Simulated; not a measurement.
# The cost of calculations on C5H6Cl

C5H6Cl (SMILES ClC1[CH+]C=CC1) has 12 atoms, and is taken here with a charge of +1 and with spin multiplicity 1. A run at the CCSD(T)/def2-SVP level (118 basis functions) needed 22 s, on 2 threads of an Intel Xeon at 2.7 GHz. Every run below took under a minute.

Neighbour distances: C–Cl 1.80 Å, C–C 1.39 to 1.54 Å, C–H 1.09 to 1.11 Å. Single points, computed with an electronic-structure code. Each run used 2 threads of an Intel Xeon at 2.7 GHz.

| Method | Basis | Energy (hartree) | Correlation energy (hartree) | Wall time | Notes |
| --- | --- | --- | --- | --- | --- |
| MP2 | def2-TZVPP (281 functions) | −653.07901 | −0.95911 | 16 s | 10 frozen orbitals |
| CCSD(T) | def2-SVP (118 functions) | −652.60525 | −0.85926 | 22 s | 10 frozen orbitals |

No cost ratio is given, since the runs differ in settings.

The CCSD(T)/def2-SVP run was launched with `dft run input.yaml --threads 2 --pin off --max-ram 4350MiB --events-out events.jsonl --progress --plain --runs-dir runs`.

Times are wall-clock times, each measured once on a host shared with other jobs, which makes it rough. The program was a development build of December 2026, and later builds may differ in speed. Unless noted, its times include a search for a lower state from other starts. The results hold for the settings shown, and need not be converged.
